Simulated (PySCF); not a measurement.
# What CAM-B3LYP and PBE0 cost for C2H3NOS

C2H3NOS (SMILES C=O.N=C=S) has 8 atoms, and is taken here as neutral and with spin multiplicity 1. An NMR calculation at the PBE0/pcSseg-2 level (229 basis functions) needed 33 s in PySCF, on 1 thread of an Intel Xeon Platinum 8488C (Sapphire Rapids). Every run below took under a minute.

Neighbour distances include: C–S 1.58 Å, C–O 1.20 Å, C–N 1.19 Å, N–H 1.02 Å. No bond of normal length joins CHNS and CH2O, which come within 1.77 Å. TDDFT calculation with polarisability, computed with PySCF 2.14.0 (with in-house routines). Settings: def2-SVPD (134 functions); density fitting. CAM-B3LYP (6 singlets and 2 triplets) took 13 s on 1 thread of an Intel Xeon Platinum 8488C (Sapphire Rapids). Result: lowest singlet excitation 4.19 eV, HOMO–LUMO gap 7.22 eV.

The geometry is the same as above. NMR calculation with field gradients and a triplet excitation, run with PySCF 2.14.0 (with in-house routines). Settings: pcSseg-2 (229 functions); density fitting. PBE0 took 33 s on 1 thread of an Intel Xeon Platinum 8488C (Sapphire Rapids). Result: mean C shielding 2.8 ppm, mean H shielding 21.96 ppm, HOMO–LUMO gap 4.75 eV.

Times are wall-clock times, each measured once on a shared host, where other jobs can slow it. The results hold for the settings shown, and need not be converged.
